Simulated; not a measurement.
# How long does CCSD(T) take for Si2H3O2?

Si2H3O2 has 7 atoms, and is taken here with a charge of +1 and with spin multiplicity 1. A run at the CCSD(T)/def2-TZVPP level (188 basis functions) needed 58 s, on 2 threads of an Arm Neoverse V2.

Neighbour distances: Si–Si 2.43 Å, Si–O 1.75 to 2.03 Å, O–H 0.97 Å. Single points, run with an electronic-structure code. Settings: def2-TZVPP (188 functions). Each one ran with 2 threads of an Arm Neoverse V2.
- PBE-D4: 2.7 s; energy −730.59484 hartree
- r²SCAN-D4: 4.7 s; energy −730.90349 hartree
- B3LYP-D4: 3.8 s; energy −731.08807 hartree
- PBE0-D4: 3.3 s; energy −730.63702 hartree, HOMO–LUMO gap 3.06 eV
- ωB97M-V: 11 s; energy −730.96500 hartree
- CCSD(T) (12 frozen orbitals): 58 s; energy −729.88968 hartree, correlation energy −0.73629 hartree

On like hardware and at like settings, r²SCAN-D4 took about 1.7 times as long as PBE-D4, ωB97M-V about 3.9 times and CCSD(T) about 21 times.

The CCSD(T) run was launched with `dft run in.yaml --threads 2 --pin off --events-out ev --progress --plain --max-ram 4352MiB`.

Times are wall-clock times, each measured once on a host shared with other jobs, which makes it rough. The times of the program are those of a development build of December 2026. Unless noted, its times include a search for a lower state from other starts. Results belong to these settings; their convergence is not shown here.
